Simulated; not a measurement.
# How long does CCSD(T) take for CH4FSn?

CH4FSn (SMILES F[CH2][SnH2]) has 7 atoms, and is taken here as neutral and with spin multiplicity 2. A run at the CCSD(T)/def2-SVP level (74 basis functions) took 40 s, on 1 thread of an Intel Xeon at 2.5 GHz (Skylake/Cascade Lake). Every run below took under a minute.

Neighbour distances: Sn–C 2.20 Å, C–F 1.37 Å, Sn–H 1.73 Å, C–H 1.10 Å. Single points, run with an electronic-structure code. Settings: unrestricted; core potential. Each run used 1 thread of an Intel Xeon at 2.5 GHz (Skylake/Cascade Lake).

| Method | Basis | Energy (hartree) | Correlation energy (hartree) | Wall time | Notes |
| --- | --- | --- | --- | --- | --- |
| MP2 | def2-TZVPP (168 functions) | −353.71963 | −0.73606 | 20 s | 6 frozen orbitals |
| CCSD(T) | def2-SVP (74 functions) | −353.27301 | −0.47129 | 40 s | 6 frozen orbitals |

No cost ratio is given, since the runs differ in settings.

Another geometry was used too. Neighbour distances: Sn–C 2.34 Å, C–F 1.36 Å, Sn–H 1.80 Å, C–H 1.09 Å. Single point, computed with an electronic-structure code. Settings: def2-SVP (74 functions); unrestricted; no search from other starts; core potential. r²SCAN-D4 took 7.6 s on 1 thread of an Intel Xeon at 2.5 GHz (Skylake/Cascade Lake). Result: energy −354.46910 hartree.

The CCSD(T)/def2-SVP run was launched with `dft run input.yaml --threads 1 --pin off --max-ram 2610MiB --events-out events.jsonl --progress --plain --runs-dir runs`.

Times are wall-clock times, each measured once on a shared host, where other jobs can slow it. The program was a development build of December 2026, and later builds may differ in speed. Unless noted, its times include a search for a lower state from other starts. The results hold for the settings shown, and need not be converged.
